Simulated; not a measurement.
# NSe at 10 levels of theory: results, times and hardware

NSe has 2 atoms, and is taken here with a charge of +1 and with spin multiplicity 5, which need not be its ground state. A run at the CCSD(T)/def2-QZVPP level (146 basis functions) needed 42 s, on 1 thread of an Arm Neoverse V2.

Neighbour distances: N–Se 1.86 Å. Single points, computed with an electronic-structure code. Settings: def2-QZVPP (146 functions). Each one ran with 1 thread of an Arm Neoverse V2.

| Method | Energy (hartree) | Correlation energy (hartree) | Wall time | Notes |
| --- | --- | --- | --- | --- |
| BLYP | −2455.85536 | – | 8.0 s | unrestricted |
| PBE | −2455.39730 | – | 7.5 s | unrestricted |
| B97M-V | −2455.36803 | – | 28 s | unrestricted |
| r²SCAN | −2455.78000 | – | 20 s | unrestricted |
| HF | −2453.92359 | – | 6.0 s | unrestricted |
| B3LYP | −2455.85140 | – | 4.7 s | unrestricted |
| PBE0 | −2455.47485 | – | 4.6 s | unrestricted |
| ωB97M-V | −2455.66765 | – | 19 s | unrestricted |
| B2PLYP | −2455.36957 | – | 8.5 s | 15 frozen orbitals; unrestricted |
| CCSD(T) | −2454.19210 | −0.28235 | 42 s | 15 frozen orbitals; restricted open-shell |

No ratio to PBE is drawn for the higher levels, because of different settings or searches for a lower state.

The CCSD(T) run was launched with `dft run in.yaml --threads 1 --pin off --events-out ev --progress --plain --max-ram 2393MiB`.

Times are wall-clock times, each measured once on a shared host, where other jobs can slow it. The times of the program are those of a development build of December 2026. Unless noted, its times include a search for a lower state from other starts. Results belong to these settings; their convergence is not shown here.
